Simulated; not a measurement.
# B4As4H16 at 7 levels of theory: results, times and hardware

B4As4H16 has 24 atoms, and is taken here as neutral and with spin multiplicity 1. A run at the RPA@PBE/def2-SVP level (264 basis functions) finished in 24 s, on 4 threads of an Arm Neoverse V2, building on an earlier run.

Neighbour distances: B–As 2.06 Å, As–H 1.52 Å, B–H 1.22 Å. Single points, run with an electronic-structure code. Settings: no search from other starts. Hardware for each run: 4 threads of an Arm Neoverse V2.

| Method | Basis | Energy (hartree) | Correlation energy (hartree) | HOMO–LUMO gap (eV) | Wall time | Notes |
| --- | --- | --- | --- | --- | --- | --- |
| PBE-D4 | def2-SVP (264 functions) | −9049.84644 | – | 5.76 | 6.5 s | started from an earlier run |
| r²SCAN-D4 | def2-TZVP (412 functions) | −9052.48067 | – | 6.14 | 30 s | started from an earlier run; also forces |
| HF | 6-31G (176 functions) | −9043.32372 | – | 14.03 | 4.3 s |  |
| B3LYP-D4 | 6-31G (176 functions) | −9051.29609 | – | 7.77 | 7.5 s |  |
| PBE0-D4 | def2-SVP (264 functions) | −9050.16426 | – | 7.73 | 13 s | started from an earlier run |
| MP2 | def2-SVP (264 functions) | −9045.04716 | −1.39977 | – | 14 s | 40 frozen orbitals; started from an earlier run |
| RPA@PBE | def2-SVP (264 functions) | −9045.80637 | −2.26388 | – | 24 s | 40 frozen orbitals; started from an earlier run |

At the same numerical settings on the same kind of machine, B3LYP-D4/6-31G took about 1.8 times as long as HF/6-31G. No ratio to HF/6-31G is drawn for PBE0-D4/def2-SVP, MP2/def2-SVP or RPA@PBE/def2-SVP, since the runs differ in settings.

The RPA@PBE/def2-SVP run was launched with `dft run in.yaml --threads 4 --pin off --events-out ev --progress --plain --max-ram 6963MiB`.

Times are wall-clock times, each measured once on a host shared with other jobs, which makes it rough. The times of the program are those of a development build of December 2026. Results belong to these settings; their convergence is not shown here.
